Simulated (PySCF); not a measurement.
# Timings for C4H7N: KT2 and PBE0

C4H7N (SMILES N=C1CCC1) has 12 atoms, and is taken here as neutral and with spin multiplicity 1. An NMR calculation at the PBE0/pcSseg-1 level (120 basis functions) needed 7.7 s in PySCF, on 1 thread of an Arm Neoverse V1. Every run below took under a minute.

Neighbour distances: C–N 1.26 Å, C–C 1.52 to 1.55 Å, N–H 1.03 Å, C–H 1.10 Å. NMR calculations, run with PySCF 2.14.0 (with in-house routines). Settings: density fitting. Hardware for each run: 1 thread of an Arm Neoverse V1.

| Method | Basis | Mean C shielding (ppm) | Mean H shielding (ppm) | HOMO–LUMO gap (eV) | Wall time | Notes |
| --- | --- | --- | --- | --- | --- | --- |
| KT2 | pcSseg-2 (278 functions) | 112.0 | 27.67 | 4.80 | 43 s |  |
| PBE0 | pcSseg-1 (120 functions) | 114.7 | 27.83 | 7.20 | 7.7 s | also field gradients |

No ratio is drawn from the two times, since the runs differ in settings.

Times are wall-clock times, each measured once on a host shared with other jobs, which makes it rough. The results hold for the settings shown, and need not be converged.
